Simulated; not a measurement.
What HF and r²SCAN cost for GaAlSiH4

GaAlSiH4 has 7 atoms, and is taken here as neutral and with spin multiplicity 1. A run at the r²SCAN-D4/def2-SVP level (88 basis functions) took 5.1 s, on 1 thread of an Arm Neoverse N1. Every run below took under ten seconds.

Neighbour distances include: Ga–Si 2.73 Å, Ga–Al 2.99 Å, Al–Si 2.42 Å, Si–H 1.51 Å. Single points, computed with an electronic-structure code. Each run used 1 thread of an Arm Neoverse N1.

Method     Basis                    Energy (hartree)  HOMO–LUMO gap (eV)  Wall time  Notes
r²SCAN-D4  def2-SVP (88 functions)  −2458.60556       0.94                5.1 s      no search from other starts
HF         STO-3G (40 functions)    −2427.58982       –                   2.4 s

No cost ratio is given, since the runs differ in settings.

The r²SCAN-D4/def2-SVP run was launched with:
    dft run input.yaml --threads 1 --pin off --max-ram 2610MiB --events-out events.jsonl --progress --plain --runs-dir runs

Times are wall-clock times, each measured once on a shared host, where other jobs can slow it. The times of the program are those of a development build of December 2026. Unless noted, its times include a search for a lower state from other starts. Results belong to these settings; their convergence is not shown here.
